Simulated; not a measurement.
# C6H18OZr2 at 3 levels of theory: results, times and hardware

C6H18OZr2 has 27 atoms, and is taken here with a charge of −1 and with spin multiplicity 2. A run at the PBE-QIDH/def2-TZVP level (405 basis functions) finished in 2.9 min, on 4 threads of an Arm Neoverse V2, building on an earlier run. Every run below took under five minutes.

Neighbour distances: Zr–Zr 3.90 Å, Zr–O 1.95 Å, Zr–C 2.22 to 2.23 Å, C–H 1.10 to 1.11 Å. Single points, computed with an electronic-structure code. Settings: def2-TZVP (405 functions); unrestricted; no search from other starts; core potential. Each run used 4 threads of an Arm Neoverse V2.

| Method | Energy (hartree) | Wall time | Notes |
| --- | --- | --- | --- |
| PBE-D4 | −408.67239 | 50 s | started from an earlier run |
| PBE0-D4 | −408.65269 | 3.2 min |  |
| PBE-QIDH | −408.41749 | 2.9 min | 7 frozen orbitals; started from an earlier run |

No ratio to PBE-D4 is drawn for PBE0-D4 or PBE-QIDH, because of different settings or a start from an earlier run. The highest filled level lies above zero in at least one run, where the extra charge is then held only by the finite basis.

The PBE-QIDH run was launched with `dft run in.yaml --threads 4 --pin off --events-out ev --progress --plain --max-ram 6963MiB`.

Each time is the wall time of a single run on a shared host, where other jobs can slow it. The times of the program are those of a development build of December 2026. The results hold for the settings shown, and need not be converged.
